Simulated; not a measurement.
# Cu16Br3Cl13 at 2 levels of theory: results, times and hardware

The system is a periodic cell of composition Cu16Br3Cl13. A run at the HSE06 level (64 atoms, 1×1×1 k mesh) took 26 s, on one NVIDIA GB200 GPU and 8 threads of an Arm Neoverse V2. Every run below took under a minute.

Cell: 64 atoms, space group P1, edges of 10.690 Å, angles of 90°, 19.09 Å³ per atom. Single point with forces, populations and analysis of states, run with an electronic-structure code. Settings: plane waves to 420 eV with PAW; a 1×1×1 k mesh; no spin polarisation. HSE06 took 26 s on one NVIDIA GB200 GPU and 8 threads of an Arm Neoverse V2. Result: gap 2.41 eV, largest force 0.099 eV/Å.

Starting cell: 64 atoms, space group P1, edges of 10.691 Å, angles of 90°, 19.09 Å³ per atom. Relaxation of the atoms and part of the cell, run with an electronic-structure code. Further output: populations. Settings: plane waves to 420 eV with PAW; a 1×1×1 shifted k mesh; no spin polarisation; symmetry off. PBEsol took 5.7 s on one NVIDIA GB200 GPU and 8 threads of an Arm Neoverse V2. Result: relaxed volume 19.09 Å³/atom, gap 1.36 eV.

The HSE06 run was launched with `dft run in.yaml --threads 8 --pin off --max-ram 118750MiB --runs-dir r --events-out ev --progress --plain --backend cuda --devices 0, --max-vram 170GiB`.

Each time is the wall time of a single run on a host shared with other jobs, which makes it rough. Other jobs may have used the GPU too. The program was a development build of December 2026, and later builds may differ in speed. Gaps are read on the k mesh, which can miss the band edges. The results hold for the settings shown, and need not be converged.
